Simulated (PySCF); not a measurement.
# Timings for C5H14P2S: ωB97X-D and PBE0

C5H14P2S (SMILES CC(C)(C)P(C)(P)=S) has 22 atoms, and is taken here as neutral and with spin multiplicity 1. An NMR calculation at the PBE0/pcSseg-1 level (227 basis functions) needed 63 s in PySCF, on 1 thread of an Intel Xeon Platinum 8259CL (Cascade Lake). Every run below took under five minutes.

Neighbour distances include: P–S 1.95 Å, P–P 2.24 Å, C–P 1.83 to 1.88 Å, C–C 1.53 Å. NMR calculations, computed with PySCF 2.14.0 (with in-house routines). Settings: pcSseg-1 (227 functions); density fitting. Hardware for each run: 1 thread of an Intel Xeon Platinum 8259CL (Cascade Lake).
- PBE0 (continuum solvent, cyclohexane): 63 s; mean C shielding 157.7 ppm, mean H shielding 29.73 ppm, HOMO–LUMO gap 5.95 eV
- ωB97X-D: 81 s; mean C shielding 157.9 ppm, mean H shielding 29.93 ppm, HOMO–LUMO gap 9.22 eV

No cost ratio is given, since the runs differ in settings.

Each time is the wall time of a single run on a host shared with other jobs, which makes it rough. Results belong to these settings; their convergence is not shown here.
